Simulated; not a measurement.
# How long does CCSD(T) take for C4H6ClNSi?

C4H6ClNSi (SMILES [SiH3]c1[nH]ccc1Cl) has 13 atoms, and is taken here as neutral and with spin multiplicity 1. A run at the CCSD(T)/def2-SVP level (136 basis functions) needed 38 s, on 2 threads of an Arm Neoverse V2.

Neighbour distances include: C–Cl 1.72 Å, Si–C 1.86 Å, C–N 1.36 to 1.38 Å, C–C 1.38 to 1.41 Å. Single points, run with an electronic-structure code. Each run used 2 threads of an Arm Neoverse V2.

| Method | Basis | Energy (hartree) | Correlation energy (hartree) | Wall time | Notes |
| --- | --- | --- | --- | --- | --- |
| MP2 | def2-TZVPP (323 functions) | −959.08209 | −1.15519 | 17 s | 15 frozen orbitals |
| CCSD(T) | def2-SVP (136 functions) | −958.45048 | −1.01494 | 38 s | 15 frozen orbitals |

No ratio is drawn from the two times, since the runs differ in settings.

Another geometry was used too. Neighbour distances include: C–Cl 1.71 Å, Si–C 1.87 Å, C–N 1.35 to 1.37 Å, C–C 1.37 to 1.40 Å. Single point, run with an electronic-structure code. Settings: def2-SVP (136 functions); no search from other starts. r²SCAN-D4 took 3.9 s on 2 threads of an Arm Neoverse V2. Result: energy −959.90408 hartree, HOMO–LUMO gap 5.03 eV.

The CCSD(T)/def2-SVP run was launched with `dft run input.yaml --threads 2 --pin off --max-ram 5220MiB --events-out events.jsonl --progress --plain --runs-dir runs`.

Times are wall-clock times, each measured once on a host shared with other jobs, which makes it rough. The times of the program are those of a development build of December 2026. Unless noted, its times include a search for a lower state from other starts. Results belong to these settings; their convergence is not shown here.
